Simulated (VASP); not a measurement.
# Mg3CdSe4: results and run times by method

The system is a crystal of composition Mg3CdSe4. A run at the r²SCAN level (8 atoms, 15×15×6 k mesh) finished in 42 min in VASP, with 1 MPI rank on an AMD EPYC (Zen 5).

Cell: 8 atoms, space group P4/mmm, edges of 3.940, 3.940 and 11.169 Å, angles of 90°, 21.68 Å³ per atom. Single points with forces and stress, computed with VASP 6.6.1. Settings: no spin polarisation.

| Method | Basis | k mesh | Gap (eV) | Pressure (GPa) | Largest force (eV/Å) | Wall time | Hardware | Notes |
| --- | --- | --- | --- | --- | --- | --- | --- | --- |
| PBE | PAW (Cd, Mg, Se), 520 eV | 10×10×4 | 0.38 | 0.0 | 0.013 | 8.1 min | 1 MPI rank, Intel Xeon Platinum 8259CL (Cascade Lake) |  |
| r²SCAN | PAW (Cd, Mg, Se), 660 eV | 15×15×6 | 0.96 | −1.5 | 0.015 | 42 min | 1 MPI rank, AMD EPYC (Zen 5) | also fields on a grid |

No ratio is drawn from the two times, since the runs differ in hardware and settings. The time of r²SCAN includes a first step with PBE, which took 10 min.

Each step of the r²SCAN run was launched with `mpirun -np 1 vasp_std > vasp.out`.

Each time is the wall time of a single run on a host shared with other jobs, which makes it rough. Gaps are read on the k mesh, which can miss the band edges. Results belong to these settings; their convergence is not shown here.
